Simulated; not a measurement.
# MgAl95N96 at 2 levels of theory: results, times and hardware

The system is a supercell of composition MgAl95N96 with a charge of +1 per cell. A run at the HSE06 level (192 atoms, 1×1×1 shifted k mesh) took 3.4 min, on one NVIDIA GB200 GPU and 8 threads of an Arm Neoverse V2. Every run below took under five minutes.

Cell: 192 atoms, edges of 12.455, 16.180 and 9.967 Å, angles of 90°, 10.46 Å³ per atom. Single point with forces, populations and analysis of states, computed with an electronic-structure code. Settings: plane waves to 420 eV with PAW; a 1×1×1 shifted k mesh; spin-polarised; symmetry off. HSE06 took 3.4 min on one NVIDIA GB200 GPU and 8 threads of an Arm Neoverse V2. Result: gap 0.20 eV, largest force 0.843 eV/Å, net moment 2.00 μB.

At one k point in this cell, the results of HSE06 may be off. The forces show that the atoms are well away from equilibrium.

Starting cell: 192 atoms, edges of 12.455, 16.180 and 9.967 Å, angles of 90°, 10.46 Å³ per atom. Its atoms' positions may differ from those above. Relaxation of the atoms, run with an electronic-structure code. Further output: populations. Settings: plane waves to 420 eV with PAW; a 1×1×1 shifted k mesh; spin-polarised; symmetry off. PBEsol took 14 s on one NVIDIA GB200 GPU and 8 threads of an Arm Neoverse V2. Result: gap 0.03 eV, net moment 1.92 μB.

The HSE06 run was launched with `dft run in.yaml --threads 8 --pin off --max-ram 118750MiB --runs-dir r --events-out ev --progress --plain --backend cuda --devices 0, --max-vram 170GiB`.

Times are wall-clock times, each measured once on a host shared with other jobs, which makes it rough. Other jobs may have used the GPU too. The program was a development build of December 2026, and later builds may differ in speed. With spin, its times can include a search for a lower state. Gaps lie between the cell's highest filled and lowest empty level on the k mesh. Results belong to these settings; their convergence is not shown here.
